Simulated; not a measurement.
C6H5Cl2F at 2 levels of theory: results, times and hardware

C6H5Cl2F (SMILES FC1C=CC(Cl)(Cl)C=C1) has 14 atoms, and is taken here as neutral and with spin multiplicity 1. A run at the r²SCAN-D4/def2-SVP level (159 basis functions) needed 2.7 s, on 4 threads of an Arm Neoverse V1. Every run below took under ten seconds.

Neighbour distances: C–Cl 1.79 to 1.82 Å, C–F 1.38 Å, C–C 1.32 to 1.50 Å, C–H 1.08 to 1.10 Å. Single points, computed with an electronic-structure code. Each run used 4 threads of an Arm Neoverse V1.

Method     Basis                     Energy (hartree)  Wall time  Notes
r²SCAN-D4  def2-SVP (159 functions)  −1251.07527       2.7 s      no search from other starts
HF         STO-3G (58 functions)     −1234.47851       0.30 s

No cost ratio is given, since the runs differ in settings.

The r²SCAN-D4/def2-SVP run was launched with:
    dft run input.yaml --threads 4 --pin off --max-ram 7830MiB --events-out events.jsonl --progress --plain --runs-dir runs

Times are wall-clock times, each measured once on a shared host, where other jobs can slow it. The program was a development build of December 2026, and later builds may differ in speed. Unless noted, its times include a search for a lower state from other starts. Results belong to these settings; their convergence is not shown here.
